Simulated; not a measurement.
# The cost of calculations on InBiO3

The system is a crystal of composition InBiO3. A run at the r²SCAN level (10 atoms, 12×12×2 k mesh) finished in 18 s, on 1 thread of an Intel Xeon 6975P-C (Granite Rapids). Every run below took under a minute.

Cell: 10 atoms, space group P6_3/mmc, edges of 3.749, 3.749 and 12.915 Å, angles of 90°, 90° and 120°, 15.72 Å³ per atom. Single points with forces and stress, computed with an electronic-structure code. Settings: no spin polarisation. Each one ran with 1 thread of an Intel Xeon 6975P-C (Granite Rapids).

| Method | Basis | k mesh | Gap (eV) | Pressure (GPa) | Largest force (eV/Å) | Wall time |
| --- | --- | --- | --- | --- | --- | --- |
| PBE | PAW, 420 eV | 6×6×1 | 1.20 | 0.0 | 0.007 | 2.3 s |
| r²SCAN | PAW, 500 eV | 12×12×2 | 1.45 | −4.4 | 0.074 | 18 s |

No ratio is drawn from the two times, since the runs differ in settings.

The r²SCAN run was launched with `dft run input.yaml --threads 1 --pin off --max-ram 2560MiB --backend cpu --events-out ev --progress --plain --runs-dir out`.

Each time is the wall time of a single run on a shared host, where other jobs can slow it. The times of the program are those of a development build of December 2026. Gaps are read on the k mesh, which can miss the band edges. Results belong to these settings; their convergence is not shown here.
